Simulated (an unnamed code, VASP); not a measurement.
# What PBE and HSE06 cost for Cs2LiBiF6

The system is a crystal of composition Cs2LiBiF6. A run at the HSE06 level (10 atoms, 2×2×2 k mesh) needed 8.7 min in VASP, with 1 MPI rank on an Intel Xeon Platinum 8375C (Ice Lake).

Cell: 10 atoms, space group Fm-3m, edges of 6.424 Å, angles of 60°, 18.74 Å³ per atom. Single points with forces and stress, computed with the unnamed code. Settings: no spin polarisation.

| Method | Basis | k mesh | Gap (eV) | Pressure (GPa) | Largest force (eV/Å) | Notes |
| --- | --- | --- | --- | --- | --- | --- |
| PBE | PAW, 420 eV | 6×6×6 | 4.91 | 0.0 | 0.021 | also Bader charges and fields on a grid |
| r²SCAN | PAW, 500 eV | 4×4×4 | 5.41 | −2.3 | 0.117 |  |

The starting cell is the same as above. Relaxation of cell and atoms, computed with VASP 6.6.1. Settings: plane waves to 600 eV with PAW (Bi_d, Cs_sv, F, Li_sv); a 4×4×4 k mesh; no spin polarisation. r²SCAN took 51 min with 1 MPI rank on an AMD EPYC (Zen 5). Result: relaxed volume 17.51 Å³/atom, gap 5.37 eV.

The time of r²SCAN includes a first step with PBE, which took 81 s.

Another cell: 10 atoms, space group Fm-3m, edges of 6.311 Å, angles of 60°, 17.77 Å³ per atom. Single point with forces and stress, computed with VASP 6.6.1. Settings: plane waves to 650 eV with PAW (Bi_d, Cs_sv, F, Li_sv); a 2×2×2 k mesh; no spin polarisation. HSE06 (PRECFOCK = Fast) took 8.7 min with 1 MPI rank on an Intel Xeon Platinum 8375C (Ice Lake). Result: gap 5.95 eV, pressure 7.7 GPa, largest force 2.215 eV/Å.

The forces show that the atoms are well away from equilibrium. The time of HSE06 includes a first step with PBE, which took 51 s.

Each step of the HSE06 run was launched with `mpirun -np 1 vasp_std > vasp.out`.

Times are wall-clock times, each measured once on a host shared with other jobs, which makes it rough. The unnamed code was a development build of December 2026. Gaps are read on the k mesh, which can miss the band edges. Results belong to these settings; their convergence is not shown here.
